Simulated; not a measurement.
# Si2NH5Br at 4 levels of theory: results, times and hardware

Si2NH5Br (SMILES [SiH3][NH+]=[SiH]Br) has 9 atoms, and is taken here with a charge of +1 and with spin multiplicity 1. A run at the CCSD(T)/def2-SVP level (107 basis functions) took 4.5 s, on 2 threads of an Intel Xeon 6975P-C (Granite Rapids). Every run below took under ten seconds.

Neighbour distances: Si–Br 2.13 Å, Si–N 1.65 to 1.83 Å, Si–H 1.47 to 1.49 Å, N–H 1.02 Å. Single points, run with an electronic-structure code. Each run used 2 threads of an Intel Xeon 6975P-C (Granite Rapids).

| Method | Basis | Energy (hartree) | Correlation energy (hartree) | HOMO–LUMO gap (eV) | Wall time | Notes |
| --- | --- | --- | --- | --- | --- | --- |
| PBE0 | def2-TZVPD (225 functions) | −3210.13509 | – | 6.18 | 5.1 s | also forces |
| MP2 | def2-TZVPP (233 functions) | −3208.22866 | −0.70552 | – | 3.9 s | 20 frozen orbitals |
| CCSD(T) | def2-SVP (107 functions) | −3207.56261 | −0.63547 | – | 4.5 s | 20 frozen orbitals |

No ratio to PBE0/def2-TZVPD is drawn for MP2/def2-TZVPP or CCSD(T)/def2-SVP, since the runs differ in settings.

Another geometry was used too. Neighbour distances: Si–Br 2.16 Å, Si–N 1.66 to 1.85 Å, Si–H 1.44 to 1.46 Å, N–H 1.02 Å. Single point, run with an electronic-structure code. Settings: def2-SVP (107 functions); no search from other starts. r²SCAN-D4 took 1.0 s on 2 threads of an Intel Xeon 6975P-C (Granite Rapids). Result: energy −3210.06181 hartree, HOMO–LUMO gap 4.47 eV.

The CCSD(T)/def2-SVP run was launched with `dft run input.yaml --threads 2 --pin off --max-ram 4350MiB --events-out events.jsonl --progress --plain --runs-dir runs`.

Each time is the wall time of a single run on a shared host, where other jobs can slow it. The program was a development build of December 2026, and later builds may differ in speed. Unless noted, its times include a search for a lower state from other starts. The results hold for the settings shown, and need not be converged.
